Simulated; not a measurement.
# The cost of calculations on CH2FNaOSi

CH2FNaOSi has 7 atoms, and is taken here as neutral and with spin multiplicity 1. A run at the r²SCAN-D4/def2-SVP level (85 basis functions) took 1.7 s, on 1 thread of an Intel Xeon Platinum 8488C (Sapphire Rapids). Every run below took under ten seconds.

Neighbour distances include: Na–Si 2.74 Å, Si–F 1.65 Å, Si–C 1.89 Å, Na–O 2.13 Å. Single points, computed with an electronic-structure code. Each one ran with 1 thread of an Intel Xeon Platinum 8488C (Sapphire Rapids).

| Method | Basis | Energy (hartree) | Wall time | Notes |
| --- | --- | --- | --- | --- |
| r²SCAN-D4 | def2-SVP (85 functions) | −665.71924 | 1.7 s | no search from other starts |
| HF | STO-3G (35 functions) | −655.88224 | 0.20 s |  |

No ratio is drawn from the two times, since the runs differ in settings.

The r²SCAN-D4/def2-SVP run was launched with `dft run input.yaml --threads 1 --pin off --max-ram 2610MiB --events-out events.jsonl --progress --plain --runs-dir runs`.

Each time is the wall time of a single run on a host shared with other jobs, which makes it rough. The times of the program are those of a development build of December 2026. Unless noted, its times include a search for a lower state from other starts. Results belong to these settings; their convergence is not shown here.
